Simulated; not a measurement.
# Timings for C2H8Ge: PBE, CCSD(T) and more

C2H8Ge has 11 atoms, and is taken here as neutral and with spin multiplicity 1. A run at the CCSD(T)/def2-TZVPP level (222 basis functions) took 96 s, on 4 threads of an Arm Neoverse V2. Every run below took under five minutes.

Neighbour distances: Ge–C 1.86 to 2.29 Å, Ge–H 1.54 to 1.79 Å, C–H 1.09 to 1.10 Å. The geometry comes from a search for a transition state. Single points, computed with an electronic-structure code. Hardware for each run: 4 threads of an Arm Neoverse V2.

| Method | Basis | Energy (hartree) | Correlation energy (hartree) | HOMO–LUMO gap (eV) | Wall time | Notes |
| --- | --- | --- | --- | --- | --- | --- |
| LDA | def2-TZVPP (222 functions) | −2153.96369 | – | – | 0.95 s |  |
| PBE-D4 | def2-TZVPP (222 functions) | −2157.48455 | – | – | 1.6 s |  |
| B97M-V | def2-TZVPP (222 functions) | −2157.52691 | – | – | 7.5 s |  |
| r²SCAN-D4 | def2-TZVPP (222 functions) | −2157.85218 | – | – | 3.5 s |  |
| HF | STO-3G (36 functions) | −2130.96216 | – | – | 0.15 s |  |
| B3LYP-D4 | def2-TZVPP (222 functions) | −2157.97752 | – | – | 2.1 s |  |
| PBE0-D4 | def2-TZVPP (222 functions) | −2157.55035 | – | 4.58 | 2.5 s |  |
| ωB97M-V | def2-TZVPP (222 functions) | −2157.72483 | – | – | 7.5 s |  |
| PBE-QIDH | def2-TZVPP (222 functions) | −2157.20365 | – | – | 4.4 s | 11 frozen orbitals |
| MP2 | def2-QZVPP (443 functions) | −2156.60184 | −0.94233 | – | 17 s | 11 frozen orbitals |
| RPA@PBE | def2-TZVPP (222 functions) | −2156.65688 | −1.09524 | – | 5.5 s | 11 frozen orbitals |
| CCSD(T) | def2-TZVPP (222 functions) | −2156.32893 | −0.71592 | – | 96 s | 11 frozen orbitals |

On like hardware and at like settings, PBE-QIDH/def2-TZVPP took about 2.8 times as long as PBE-D4/def2-TZVPP, RPA@PBE/def2-TZVPP about 3.6 times and CCSD(T)/def2-TZVPP about 62 times. No ratio to PBE-D4/def2-TZVPP is drawn for MP2/def2-QZVPP, since the runs differ in settings.

The CCSD(T)/def2-TZVPP run was launched with `dft run in.yaml --threads 4 --pin off --events-out ev --progress --plain --max-ram 9574MiB`.

Each time is the wall time of a single run on a host shared with other jobs, which makes it rough. The program was a development build of December 2026, and later builds may differ in speed. Unless noted, its times include a search for a lower state from other starts. Results belong to these settings; their convergence is not shown here.
